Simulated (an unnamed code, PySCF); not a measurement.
# HfH2SeOF2: results and run times by method

HfH2SeOF2 has 7 atoms, and is taken here as neutral and with spin multiplicity 1. A run at the PBE0/def2-TZVP level (193 basis functions) took 3.2 min in PySCF, on 1 thread of an Intel Xeon at 2.7 GHz.

Neighbour distances include: Hf–Se 2.44 Å, Hf–F 1.85 Å, Hf–O 1.84 Å, Hf–H 2.42 Å. Single points with forces, run with PySCF 2.14.0. Settings: core potential. Each run used 1 thread of an Intel Xeon at 2.7 GHz.
- PBE (def2-TZVP, 193 functions): 3.4 min; energy −2725.47345 hartree, HOMO–LUMO gap 4.35 eV, dipole 1.75 D
- HF (def2-SVP, 116 functions): 34 s; energy −2721.95823 hartree, HOMO–LUMO gap 11.67 eV, dipole 1.98 D
- PBE0 (def2-TZVP, 193 functions): 3.2 min; energy −2725.51240 hartree, HOMO–LUMO gap 6.34 eV, dipole 1.74 D

With matching settings and hardware, PBE0/def2-TZVP took about as long as PBE/def2-TZVP.

The starting geometry is the same as above. Geometry optimisations, computed with the unnamed code. Settings: core potential.
- PBE0 (def2-SVP, 116 functions): energy −2724.89480 hartree, dipole 3.21 D
- PBE0-D4 (def2-TZVP, 193 functions): energy −2725.54311 hartree, dipole 3.22 D

The PBE0/def2-TZVP run was launched with `OMP_NUM_THREADS=1 python job.py`.

Each time is the wall time of a single run on a shared host, where other jobs can slow it. Results belong to these settings; their convergence is not shown here.
